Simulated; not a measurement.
# Timings for CHF3Si2: HF and r²SCAN

CHF3Si2 has 7 atoms, and is taken here with a charge of +1 and with spin multiplicity 2. A run at the r²SCAN-D4/def2-SVP level (97 basis functions) took 5.7 s, on 2 threads of an Intel Xeon Platinum 8259CL (Cascade Lake). Every run below took under ten seconds.

Neighbour distances include: Si–Si 2.32 Å, Si–F 1.59 to 1.60 Å, Si–C 1.87 Å, C–F 1.31 Å. Single points, run with an electronic-structure code. Settings: unrestricted. Hardware for each run: 2 threads of an Intel Xeon Platinum 8259CL (Cascade Lake).

| Method | Basis | Energy (hartree) | Wall time | Notes |
| --- | --- | --- | --- | --- |
| r²SCAN-D4 | def2-SVP (97 functions) | −916.25096 | 5.7 s | no search from other starts |
| HF | STO-3G (39 functions) | −903.07948 | 1.1 s |  |

No cost ratio is given, since the runs differ in settings.

The r²SCAN-D4/def2-SVP run was launched with `dft run input.yaml --threads 2 --pin off --max-ram 4350MiB --events-out events.jsonl --progress --plain --runs-dir runs`.

Times are wall-clock times, each measured once on a host shared with other jobs, which makes it rough. The program was a development build of December 2026, and later builds may differ in speed. Unless noted, its times include a search for a lower state from other starts. Results belong to these settings; their convergence is not shown here.
